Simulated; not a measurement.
# CH5AlFSi at 2 levels of theory: results, times and hardware

CH5AlFSi (SMILES [CH3][AlH][SiH+]F) has 9 atoms, and is taken here with a charge of +1 and with spin multiplicity 1. A run at the r²SCAN-D4/def2-SVP level (89 basis functions) needed 1.3 s, on 1 thread of an Intel Xeon 6975P-C (Granite Rapids).

Neighbour distances include: Al–Si 2.55 Å, Si–F 1.61 Å, Al–C 1.96 Å, Si–H 1.47 Å. Single points, run with an electronic-structure code. Each one ran with 1 thread of an Intel Xeon 6975P-C (Granite Rapids).

| Method | Basis | Energy (hartree) | HOMO–LUMO gap (eV) | Wall time | Notes |
| --- | --- | --- | --- | --- | --- |
| r²SCAN-D4 | def2-SVP (89 functions) | −672.19670 | 2.75 | 1.3 s | no search from other starts |
| HF | STO-3G (33 functions) | −662.80802 | – | 0.14 s |  |

No cost ratio is given, since the runs differ in settings.

The r²SCAN-D4/def2-SVP run was launched with `dft run input.yaml --threads 1 --pin off --max-ram 2610MiB --events-out events.jsonl --progress --plain --runs-dir runs`.

Times are wall-clock times, each measured once on a host shared with other jobs, which makes it rough. The program was a development build of December 2026, and later builds may differ in speed. Unless noted, its times include a search for a lower state from other starts. The results hold for the settings shown, and need not be converged.
